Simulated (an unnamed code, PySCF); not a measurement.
# How long does CCSD(T) take for C2H3F3OSi?

C2H3F3OSi (SMILES C=CO[Si](F)(F)F) has 10 atoms, and is taken here as neutral and with spin multiplicity 1. A run at the CCSD(T)/def2-TZVPP level (270 basis functions) finished in 8.1 s in the unnamed code, on one NVIDIA H100 GPU and 2 threads of an AMD EPYC 7R13 (Zen 3).

Neighbour distances include: Si–F 1.56 to 1.57 Å, Si–O 1.61 Å, C–O 1.36 Å, C–C 1.32 Å. Single points, run with the unnamed code.

| Method | Basis | Energy (hartree) | Correlation energy (hartree) | HOMO–LUMO gap (eV) | Dipole (D) | Wall time | Hardware | Notes |
| --- | --- | --- | --- | --- | --- | --- | --- | --- |
| PBE-D4 | def2-TZVPP (270 functions) | −742.09512 | – | 5.43 | 1.62 | 7.5 s | 2 threads, AMD EPYC 7R13 (Zen 3) | also forces |
| r²SCAN-D4 | def2-TZVPP (270 functions) | −742.48350 | – | 5.92 | 1.68 | 13 s | 2 threads, AMD EPYC 7R13 (Zen 3) | also forces |
| B3LYP-D4 | def2-TZVPP (270 functions) | −742.74248 | – | 7.20 | 1.76 | 11 s | 2 threads, AMD EPYC 7R13 (Zen 3) | also forces |
| PBE0-D4 | def2-TZVPP (270 functions) | −742.12990 | – | 7.69 | – | 11 s | 2 threads, AMD EPYC 7R13 (Zen 3) |  |
| ωB97M-V | def2-TZVPP (270 functions) | −742.57225 | – | 12.09 | 1.77 | 28 s | 2 threads, AMD EPYC 7R13 (Zen 3) | also forces |
| B2PLYP | def2-TZVPP (270 functions) | −742.32337 | – | – | – | 16 s | 2 threads, AMD EPYC 7R13 (Zen 3) | 11 frozen orbitals |
| MP2 | def2-QZVPP (502 functions) | −741.61416 | −1.52457 | – | – | 12 s | 1 × NVIDIA H100 + 2 threads, AMD EPYC 7R13 (Zen 3) | 11 frozen orbitals |
| CCSD(T) | def2-TZVPP (270 functions) | −741.52683 | −1.46919 | – | – | 8.1 s | 1 × NVIDIA H100 + 2 threads, AMD EPYC 7R13 (Zen 3) | 11 frozen orbitals |

No ratio to PBE-D4/def2-TZVPP is drawn for the higher levels, because of different hardware or settings or possibly different loads on the hosts. A busy host probably lengthened the runs of MP2/def2-QZVPP and CCSD(T)/def2-TZVPP.

Another geometry was used too. Neighbour distances include: Si–F 1.59 to 1.60 Å, Si–O 1.62 Å, C–O 1.37 Å, C–C 1.33 Å. NMR calculations, computed with PySCF 2.14.0 (with in-house routines). Settings: pcSseg-1 (141 functions); density fitting. Each one ran with 1 thread of an Arm Neoverse V1.

| Method | Mean C shielding (ppm) | Mean H shielding (ppm) | HOMO–LUMO gap (eV) |
| --- | --- | --- | --- |
| PBE | 55.1 | 25.83 | 5.49 |
| BHandHLYP | 54.9 | 25.98 | 9.97 |

The CCSD(T)/def2-TZVPP run was launched with `dft run in.yaml --threads 2 --pin off --events-out ev --progress --plain --max-ram 32768MiB --backend cuda --devices 0, --max-vram 18GiB`.

Times are wall-clock times, each measured once on a host shared with other jobs, which makes it rough. Other jobs may have used the GPU too. The times of the unnamed code are those of a development build of December 2026. Unless noted, its times include a search for a lower state from other starts. Results belong to these settings; their convergence is not shown here.
